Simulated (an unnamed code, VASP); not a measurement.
# CuGeCl5 at 2 levels of theory: results, times and hardware

The system is a crystal of composition CuGeCl5. A relaxation of cell and atoms at the r²SCAN+rVV10 level (7 atoms, 6×6×6 k mesh) took 1.8 min in the unnamed code, on 4 threads of an Arm Neoverse V2.

Starting cell: 7 atoms, space group Immm, edges of 6.569 Å, angles of 140.8°, 109° and 84.2°, 23.40 Å³ per atom. Relaxation of cell and atoms, computed with the unnamed code. Further output: fields on a grid. Settings: plane waves to 500 eV with PAW; a 6×6×6 k mesh; no spin polarisation. r²SCAN+rVV10 took 1.8 min on 4 threads of an Arm Neoverse V2. Result: relaxed volume 23.72 Å³/atom, no gap.

The cell is the same as at the start above. Single point with forces and stress, computed with VASP 6.6.1. Settings: plane waves to 600 eV with PAW (Cl, Cu, Ge_d); a 6×6×6 k mesh; no spin polarisation; PBEsol. Result: no gap, pressure 0.1 GPa, largest force 0.037 eV/Å.

The r²SCAN+rVV10 run was launched with `dft run input.yaml --threads 4 --pin off --max-ram 4608MiB --backend cpu --events-out ev --progress --plain --runs-dir out`.

Each time is the wall time of a single run on a host shared with other jobs, which makes it rough. The unnamed code was a development build of December 2026, and later builds may differ in speed. Results belong to these settings; their convergence is not shown here.
